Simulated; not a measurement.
# PtIn2Cl6: results and run times by method

The system is a crystal of composition PtIn2Cl6. A run at the r²SCAN level (9 atoms, 6×6×8 k mesh) needed 11 min, on 1 thread of an Intel Xeon at 2.5 GHz (Skylake/Cascade Lake).

Cell: 9 atoms, space group P4/mmm, edges of 6.836, 6.836 and 5.026 Å, angles of 90°, 26.10 Å³ per atom. Single points with forces, stress, bands on a path, DOS, Bader charges and populations, computed with an electronic-structure code. Settings: a 6×6×8 k mesh; no spin polarisation. Hardware for each run: 1 thread of an Intel Xeon at 2.5 GHz (Skylake/Cascade Lake).
- LDA (plane waves to 420 eV with PAW; also fields on a grid): 6.5 min; no gap, pressure −4.6 GPa, largest force 0.421 eV/Å
- PBE (plane waves to 420 eV with PAW): 6.5 min; no gap, pressure 0.0 GPa, largest force 0.001 eV/Å
- r²SCAN (plane waves to 500 eV with PAW; also fields on a grid): 11 min; no gap, pressure −1.5 GPa, largest force 0.126 eV/Å

No ratio to PBE is drawn for r²SCAN, since the runs differ in settings.

The r²SCAN run was launched with `dft run input.yaml --threads 1 --pin off --max-ram 2560MiB --backend cpu --events-out ev --progress --plain --runs-dir out`.

Each time is the wall time of a single run on a host shared with other jobs, which makes it rough. The times of the program are those of a development build of December 2026. The results hold for the settings shown, and need not be converged.
